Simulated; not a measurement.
# What HF and r²SCAN cost for C2H2Ca

C2H2Ca has 5 atoms, and is taken here as neutral and with spin multiplicity 1. A run at the r²SCAN-D4/def2-SVP level (62 basis functions) needed 1.6 s, on 1 thread of an Intel Xeon Platinum 8375C (Ice Lake). Every run below took under ten seconds.

Neighbour distances: Ca–C 2.31 to 3.08 Å, C–C 1.32 Å, C–H 1.09 to 1.11 Å. Single points, computed with an electronic-structure code. Each run used 1 thread of an Intel Xeon Platinum 8375C (Ice Lake).
- r²SCAN-D4 (def2-SVP, 62 functions; no search from other starts): 1.6 s; energy −754.61780 hartree
- HF (STO-3G, 25 functions): 0.16 s; energy −745.74672 hartree

No cost ratio is given, since the runs differ in settings.

The r²SCAN-D4/def2-SVP run was launched with `dft run input.yaml --threads 1 --pin off --max-ram 2610MiB --events-out events.jsonl --progress --plain --runs-dir runs`.

Times are wall-clock times, each measured once on a host shared with other jobs, which makes it rough. The times of the program are those of a development build of December 2026. Unless noted, its times include a search for a lower state from other starts. The results hold for the settings shown, and need not be converged.
